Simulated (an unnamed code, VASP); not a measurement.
# The cost of calculations on Rb32Cl33

The system is a supercell of composition Rb32Cl33 with a charge of +1 per cell. A run at the HSE06 level (65 atoms, 1×1×1 shifted k mesh) needed 42 s in the unnamed code, on one NVIDIA GB300 GPU and 8 threads of an Arm Neoverse V2.

Cell: 65 atoms, edges of 13.093 Å, angles of 90°, 34.53 Å³ per atom. Single point with forces, populations and analysis of states, run with the unnamed code. Settings: plane waves to 420 eV with PAW; a 1×1×1 shifted k mesh; no spin polarisation; symmetry off. HSE06 took 42 s on one NVIDIA GB300 GPU and 8 threads of an Arm Neoverse V2. Result: gap 3.38 eV, largest force 0.157 eV/Å.

Cell: 65 atoms, edges of 13.093 Å, angles of 90°, 34.53 Å³ per atom. Its atoms' positions may differ from those above. Single point with forces and stress, run with VASP 6.6.1. Settings: plane waves to 400 eV with PAW (Cl, Rb_sv); a 1×1×1 shifted k mesh; no spin polarisation; symmetry off; PBEsol with 4 MPI ranks on an AMD EPYC 7R43 (Zen 3). Result: largest force 0.012 eV/Å.

The HSE06 run was launched with `dft run in.yaml --threads 8 --pin off --max-ram 118750MiB --runs-dir r --events-out ev --progress --plain --backend cuda --devices 0,`.

Each time is the wall time of a single run on a host shared with other jobs, which makes it rough. Other jobs may have used the GPU too. The unnamed code was a development build of December 2026, and later builds may differ in speed. Gaps lie between the cell's highest filled and lowest empty level on the k mesh. The results hold for the settings shown, and need not be converged.
